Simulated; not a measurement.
# Timings for Al2SiF2: PBE and r²SCAN

The system is a crystal of composition Al2SiF2. A run at the r²SCAN level (5 atoms, 8×6×6 k mesh) needed 43 s, on 1 thread of an Intel Xeon at 2.5 GHz (Skylake/Cascade Lake). Every run below took under five minutes.

Cell: 5 atoms, space group Pmmm, edges of 3.880, 5.705 and 5.732 Å, angles of 90°, 25.38 Å³ per atom. Single points with forces and stress, computed with an electronic-structure code. Settings: an 8×6×6 k mesh; no spin polarisation. Hardware for each run: 1 thread of an Intel Xeon at 2.5 GHz (Skylake/Cascade Lake).

| Method | Basis | Gap (eV) | Pressure (GPa) | Largest force (eV/Å) | Wall time | Notes |
| --- | --- | --- | --- | --- | --- | --- |
| PBE | PAW, 420 eV | none | 0.0 | 0.001 | 3.0 min | also bands on a path, DOS, Bader charges, populations and fields on a grid |
| r²SCAN | PAW, 500 eV | none | −2.1 | 0.496 | 43 s |  |

No ratio is drawn from the two times, since the runs differ in settings.

The r²SCAN run was launched with `dft run input.yaml --threads 1 --pin off --max-ram 2560MiB --backend cpu --events-out ev --progress --plain --runs-dir out`.

Each time is the wall time of a single run on a host shared with other jobs, which makes it rough. The times of the program are those of a development build of December 2026. Results belong to these settings; their convergence is not shown here.
